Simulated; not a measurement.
CH2AgN at 2 levels of theory: results, times and hardware

CH2AgN (SMILES C=[N][Ag]) has 5 atoms, and is taken here as neutral and with spin multiplicity 1. A run at the r²SCAN-D4/def2-SVP level (69 basis functions) took 1.8 s, on 1 thread of an Arm Neoverse V2.

Neighbour distances: Ag–N 2.01 Å, C–N 1.25 Å, C–H 1.10 Å. Single points, computed with an electronic-structure code. Hardware for each run: 1 thread of an Arm Neoverse V2.

Method     Basis                    Energy (hartree)  Wall time  Notes
r²SCAN-D4  def2-SVP (69 functions)  −240.87887        1.8 s      no search from other starts; core potential
HF         STO-3G (39 functions)    −5238.77082       0.56 s

No cost ratio is given, since the runs differ in settings.

The r²SCAN-D4/def2-SVP run was launched with:
    dft run input.yaml --threads 1 --pin off --max-ram 2610MiB --events-out events.jsonl --progress --plain --runs-dir runs

Each time is the wall time of a single run on a shared host, where other jobs can slow it. The times of the program are those of a development build of December 2026. Unless noted, its times include a search for a lower state from other starts. The results hold for the settings shown, and need not be converged.
